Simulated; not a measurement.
# The cost of calculations on C4H4Ca

C4H4Ca has 9 atoms, and is taken here as neutral and with spin multiplicity 1. A run at the r²SCAN-D4/def2-SVP level (100 basis functions) took 3.9 s, on 2 threads of an Intel Xeon at 2.5 GHz (Skylake/Cascade Lake). Every run below took under ten seconds.

Neighbour distances: Ca–C 2.28 to 2.95 Å, C–C 1.20 to 1.42 Å, Ca–H 1.79 Å, C–H 1.05 to 1.11 Å. Single points, run with an electronic-structure code. Hardware for each run: 2 threads of an Intel Xeon at 2.5 GHz (Skylake/Cascade Lake).
- r²SCAN-D4 (def2-SVP, 100 functions; no search from other starts): 3.9 s; energy −831.93250 hartree, HOMO–LUMO gap 3.47 eV
- HF (STO-3G, 37 functions): 0.53 s; energy −821.66180 hartree

No ratio is drawn from the two times, since the runs differ in settings.

The r²SCAN-D4/def2-SVP run was launched with `dft run input.yaml --threads 2 --pin off --max-ram 4350MiB --events-out events.jsonl --progress --plain --runs-dir runs`.

Times are wall-clock times, each measured once on a shared host, where other jobs can slow it. The program was a development build of December 2026, and later builds may differ in speed. Unless noted, its times include a search for a lower state from other starts. The results hold for the settings shown, and need not be converged.
